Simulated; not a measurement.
# BPH4F2: results and run times by method

BPH4F2 has 8 atoms, and is taken here as neutral and with spin multiplicity 1. A geometry optimisation at the B3LYP/def2-SVP level (80 basis functions) finished in 1.9 min, on 1 thread of an Arm Neoverse V1. Every run below took under five minutes.

Neighbour distances at the start: B–P 1.92 Å, B–F 1.32 Å, P–H 1.42 Å, H–H 0.72 Å. No bond of normal length joins BPH2F2 and H2, which come within 2.39 Å. Geometry optimisation, run with an electronic-structure code. Settings: def2-SVP (80 functions). B3LYP took 1.9 min on 1 thread of an Arm Neoverse V1. Result: energy −568.12528 hartree, dipole 1.22 D.

Neighbour distances at the start: B–P 1.92 Å, B–F 1.33 Å, P–H 1.44 Å, H–H 0.72 Å. No bond of normal length joins BPH2F2 and H2, which come within 2.36 Å. Geometry optimisation, run with an electronic-structure code. Settings: def2-SVP (80 functions). PBE-D4 took 35 s on 1 thread of an Arm Neoverse V2. Result: energy −567.70346 hartree, dipole 0.99 D.

The B3LYP run was launched with `dft run input.yaml --threads 1 --pin off --max-ram 2048MiB --backend cpu --events-out ev --progress --plain --runs-dir out`.

Times are wall-clock times, each measured once on a host shared with other jobs, which makes it rough. The program was a development build of December 2026, and later builds may differ in speed. Unless noted, its times include a search for a lower state from other starts. The results hold for the settings shown, and need not be converged.
